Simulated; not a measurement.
# How long does HSE06 take for K4Br3Cl?

The system is a crystal of composition K4Br3Cl. A run at the HSE06 level (8 atoms, 4×4×4 k mesh) finished in 5.3 min, on 4 threads of an Intel Xeon Platinum 8259CL (Cascade Lake). Every run below took under ten minutes.

Starting cell: 8 atoms, space group C2/m, edges of 4.605, 7.976 and 7.976 Å, angles of 99.6°, 90° and 106.8°, 34.53 Å³ per atom. Relaxations of cell and atoms, run with an electronic-structure code. Settings: a 6×6×4 k mesh; no spin polarisation. Each one ran with 4 threads of an Intel Xeon at 2.7 GHz.
- PBEsol (plane waves to 420 eV with PAW): 56 s; relaxed volume 33.91 Å³/atom, gap 4.42 eV
- r²SCAN (plane waves to 500 eV with PAW): 1.7 min; relaxed volume 34.81 Å³/atom, gap 5.14 eV

No ratio is drawn from the two times, since the runs differ in settings.

Another cell: 8 atoms, space group C2/m, edges of 4.576, 7.927 and 7.933 Å, angles of 99.6°, 90° and 106.8°, 33.91 Å³ per atom. Single points with forces, stress and bands on a path, computed with an electronic-structure code. Settings: plane waves to 420 eV with PAW; no spin polarisation.
- PBEsol (6×6×4 mesh): 16 s on 4 threads of an Intel Xeon at 2.7 GHz; gap 4.42 eV, pressure 0.0 GPa
- HSE06 (4×4×4 mesh): 5.3 min on 4 threads of an Intel Xeon Platinum 8259CL (Cascade Lake); gap 5.76 eV, pressure 0.9 GPa

No ratio is drawn from the two times, since the runs differ in hardware and settings.

The HSE06 run was launched with `dft run input.yaml --threads 4 --pin off --max-ram 10240MiB --backend cpu --events-out ev --progress --plain --runs-dir out`.

Times are wall-clock times, each measured once on a shared host, where other jobs can slow it. The times of the program are those of a development build of December 2026. Gaps are read on the k mesh, which can miss the band edges. The results hold for the settings shown, and need not be converged.
